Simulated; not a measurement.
# The cost of calculations on C7H6O

C7H6O (SMILES O=Cc1ccccc1) has 14 atoms, and is taken here as neutral and with spin multiplicity 1. A run at the CCSD(T)/def2-TZVPP level (332 basis functions) finished in 21 s, on one NVIDIA H100 GPU and 2 threads of an AMD EPYC 7R13 (Zen 3).

Neighbour distances: C–O 1.20 Å, C–C 1.38 to 1.47 Å, C–H 1.08 to 1.11 Å. Single points, computed with an electronic-structure code. Each run used one NVIDIA H100 GPU and 2 threads of an AMD EPYC 7R13 (Zen 3).

| Method | Basis | Energy (hartree) | Correlation energy (hartree) | HOMO–LUMO gap (eV) | Dipole (D) | Wall time | Notes |
| --- | --- | --- | --- | --- | --- | --- | --- |
| LDA | def2-TZVPP (332 functions) | −342.67794 | – | 2.98 | – | 11 s |  |
| BLYP-D4 | def2-TZVPP (332 functions) | −345.61421 | – | 3.15 | – | 11 s |  |
| B97M-V | def2-TZVPP (332 functions) | −345.70045 | – | 3.80 | – | 14 s |  |
| r²SCAN-D4 | def2-TZVPP (332 functions) | −345.51225 | – | 3.52 | 3.40 | 12 s | also forces |
| BHLYP-D4 | def2-TZVPP (332 functions) | −345.51536 | – | 7.71 | – | 8.5 s |  |
| HSE06-D4 | def2-TZVPP (332 functions) | −345.28862 | – | 4.86 | – | 14 s |  |
| PBE0-D4 | def2-TZVPP (332 functions) | −345.30794 | – | 5.64 | – | 17 s |  |
| B2PLYP | def2-TZVPP (332 functions) | −345.41795 | – | – | – | 13 s | 8 frozen orbitals |
| MP2 | def2-QZVPP (636 functions) | −344.98192 | −1.40713 | – | – | 14 s | 8 frozen orbitals |
| CCSD(T) | def2-TZVPP (332 functions) | −344.97232 | −1.41193 | – | – | 21 s | 8 frozen orbitals |

No ratio to LDA/def2-TZVPP is drawn for the higher levels, because of different settings or a GPU on a shared host. A busy host probably lengthened these runs.

Neighbour distances at the start: C–O 1.22 Å, C–C 1.40 to 1.49 Å, C–H 1.10 to 1.13 Å. Geometry optimisations, run with an electronic-structure code.

| Method | Basis | Energy (hartree) | Dipole (D) | Wall time | Hardware |
| --- | --- | --- | --- | --- | --- |
| LDA | def2-SVP (142 functions) | −342.29605 | 3.14 | 33 s | 4 threads, AMD EPYC (Zen 3) |
| r²SCAN-D4 | def2-TZVP (284 functions) | −345.50984 | 3.45 | 47 s | 4 threads, Arm Neoverse V2 |
| PBE0-D4 | def2-TZVP (284 functions) | −345.30572 | 3.39 | 37 s | 4 threads, Arm Neoverse V2 |

No ratio to LDA/def2-SVP is drawn for r²SCAN-D4/def2-TZVP or PBE0-D4/def2-TZVP, since the runs differ in hardware and settings.

The CCSD(T)/def2-TZVPP run was launched with `dft run in.yaml --threads 2 --pin off --events-out ev --progress --plain --max-ram 32768MiB --backend cuda --devices 0, --max-vram 18GiB`.

Each time is the wall time of a single run on a shared host, where other jobs can slow it. Other jobs may have used the GPU too. The program was a development build of December 2026, and later builds may differ in speed. Unless noted, its times include a search for a lower state from other starts. The results hold for the settings shown, and need not be converged.
